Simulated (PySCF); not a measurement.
# Timings for CH8SSeSi2: PBE, B3LYP and more

CH8SSeSi2 (SMILES [SiH3]SC[SiH2][SeH]) has 13 atoms, and is taken here as neutral and with spin multiplicity 1. An NMR calculation at the B3LYP/pcSseg-1 level (170 basis functions) needed 30 s in PySCF, on 1 thread of an Arm Neoverse N1. Every run below took under a minute.

Neighbour distances include: Si–Se 2.28 Å, Si–S 2.14 Å, C–S 1.83 Å, Si–C 1.89 Å. NMR calculations, run with PySCF 2.14.0 (with in-house routines). Settings: pcSseg-1 (170 functions); density fitting.
- KT2: 37 s on 1 thread of an Arm Neoverse N1; mean C shielding 163.0 ppm, mean H shielding 27.72 ppm, HOMO–LUMO gap 4.70 eV
- PBE: 36 s on 1 thread of an Arm Neoverse N1; mean C shielding 159.3 ppm, mean H shielding 27.72 ppm, HOMO–LUMO gap 4.76 eV
- B3LYP: 30 s on 1 thread of an Arm Neoverse N1; mean C shielding 159.3 ppm, mean H shielding 28.07 ppm, HOMO–LUMO gap 6.38 eV
- PBE0: 21 s on 1 thread of an Arm Neoverse V1; mean C shielding 166.6 ppm, mean H shielding 27.87 ppm, HOMO–LUMO gap 6.80 eV

With matching settings and hardware, B3LYP took about 0.82 times as long as PBE. A ratio under one can come from fewer iterations or a quieter host. No ratio to PBE is drawn for PBE0, since the runs differ in hardware.

Each time is the wall time of a single run on a host shared with other jobs, which makes it rough. The results hold for the settings shown, and need not be converged.
